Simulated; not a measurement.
# The cost of calculations on Cs2AgSbCl6

The system is a crystal of composition Cs2AgSbCl6. A run at the PBE0 level (10 atoms, 4×4×4 k mesh) finished in 58 s, on 4 threads of an AMD EPYC 9R45 (Zen 5). Every run below took under five minutes.

Starting cell: 10 atoms, space group Fm-3m, edges of 7.541 Å, angles of 60°, 30.32 Å³ per atom. Relaxations of cell and atoms, run with an electronic-structure code. Further output: fields on a grid. Settings: a 6×6×6 k mesh; no spin polarisation.

| Method | Basis | Relaxed volume (Å³/atom) | Gap (eV) | Wall time | Hardware |
| --- | --- | --- | --- | --- | --- |
| PBE | PAW, 420 eV | 31.91 | 1.39 | 97 s | 1 thread, virtual AMD Turin (Zen 5) |
| r²SCAN | PAW, 500 eV | 30.71 | 1.64 | 21 s | 8 threads, AMD EPYC 9R45 (Zen 5) |

No cost ratio is given, since the runs differ in hardware and settings.

Another cell: 10 atoms, space group Fm-3m, edges of 7.572 Å, angles of 60°, 30.70 Å³ per atom. Single point with forces, stress, DOS, Bader charges, populations and fields on a grid, run with an electronic-structure code. Settings: plane waves to 420 eV with PAW (an earlier set); a 4×4×4 k mesh; no spin polarisation. PBE0 took 58 s on 4 threads of an AMD EPYC 9R45 (Zen 5). Result: gap 2.88 eV, pressure 0.4 GPa, largest force 0.181 eV/Å.

The PBE0 run was launched with `dft run input.yaml --threads 4 --pin off --max-ram 10240MiB --backend cpu --events-out ev --progress --plain --runs-dir out`.

Each time is the wall time of a single run on a shared host, where other jobs can slow it. The program was a development build of December 2026, and later builds may differ in speed. Gaps are read on the k mesh, which can miss the band edges. The results hold for the settings shown, and need not be converged.
